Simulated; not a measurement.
What PBE and CCSD(T) cost for C3H6O2

C3H6O2 (SMILES C=COCO) has 11 atoms, and is taken here as neutral and with spin multiplicity 1. A run at the CCSD(T)/def2-TZVPP level (239 basis functions) finished in 3.4 min, on 4 threads of an Arm Neoverse N1.

Neighbour distances: C–O 1.35 to 1.41 Å, C–C 1.33 Å, O–H 0.96 Å, C–H 1.08 to 1.10 Å. Single points, computed with an electronic-structure code. Each one ran with 4 threads of an Arm Neoverse N1.

Method     Basis                       Energy (hartree)  Correlation energy (hartree)  HOMO–LUMO gap (eV)  Dipole (D)  Wall time  Notes
PBE-D4     def2-TZVPP (239 functions)  −268.14003        –                             5.40                1.28        3.5 s      also forces
r²SCAN-D4  def2-TZVPP (239 functions)  −268.30458        –                             5.87                1.32        6.5 s      also forces
PBE0-D4    def2-TZVPP (239 functions)  −268.15050        –                             7.64                –           3.3 s
ωB97M-V    def2-TZVPP (239 functions)  −268.34641        –                             11.69               1.39        14 s       also forces
ωB97X-V    def2-TZVPP (239 functions)  −268.36308        –                             12.21               –           9.5 s
B2PLYP     def2-TZVPP (239 functions)  −268.24385        –                             –                   –           7.5 s      5 frozen orbitals
MP2        def2-QZVPP (465 functions)  −267.94776        −1.03992                      –                   –           30 s       5 frozen orbitals
CCSD(T)    def2-TZVPP (239 functions)  −267.93488        −1.03952                      –                   –           3.4 min    5 frozen orbitals

At the same numerical settings on the same kind of machine, r²SCAN-D4/def2-TZVPP took about 1.9 times as long as PBE-D4/def2-TZVPP, and ωB97M-V/def2-TZVPP about 3.8 times. No ratio to PBE-D4/def2-TZVPP is drawn for the other higher levels, since the runs differ in settings.

The CCSD(T)/def2-TZVPP run was launched with:
    dft run in.yaml --threads 4 --pin off --events-out ev --progress --plain --max-ram 10444MiB

Each time is the wall time of a single run on a shared host, where other jobs can slow it. The program was a development build of December 2026, and later builds may differ in speed. Unless noted, its times include a search for a lower state from other starts. The results hold for the settings shown, and need not be converged.
